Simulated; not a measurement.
Mg63Si32 at 2 levels of theory: results, times and hardware

The system is a supercell of composition Mg63Si32 with a charge of +1 per cell. A run at the HSE06 level (95 atoms, 1×1×1 shifted k mesh) took 6.9 min, on one NVIDIA GB300 GPU and 8 threads of an Arm Neoverse V2. Every run below took under ten minutes.

Cell: 95 atoms, edges of 12.649 Å, angles of 90°, 21.31 Å³ per atom. Single point with forces, populations and analysis of states, run with an electronic-structure code. Settings: plane waves to 420 eV with PAW; a 1×1×1 shifted k mesh; spin-polarised; symmetry off. HSE06 took 6.9 min on one NVIDIA GB300 GPU and 8 threads of an Arm Neoverse V2. Result: largest force 0.047 eV/Å.

At one k point in this cell, the results of HSE06 may be off.

Starting cell: 95 atoms, edges of 12.649 Å, angles of 90°, 21.31 Å³ per atom. Its atoms' positions may differ from those above. Relaxation of the atoms, run with an electronic-structure code. Further output: populations. Settings: plane waves to 420 eV with PAW; a 1×1×1 shifted k mesh; spin-polarised; symmetry off. PBEsol took 15 s on one NVIDIA GB300 GPU and 8 threads of an Arm Neoverse V2. Result: no gap, net moment 0.47 μB.

The HSE06 run was launched with:
    dft run in.yaml --threads 8 --pin off --max-ram 118750MiB --runs-dir r --events-out ev --progress --plain --backend cuda --devices 0,

Each time is the wall time of a single run on a host shared with other jobs, which makes it rough. Other jobs may have used the GPU too. The times of the program are those of a development build of December 2026. With spin, its times can include a search for a lower state. The 1×1×1 mesh is coarse, and a denser one would cost more. Results belong to these settings; their convergence is not shown here.
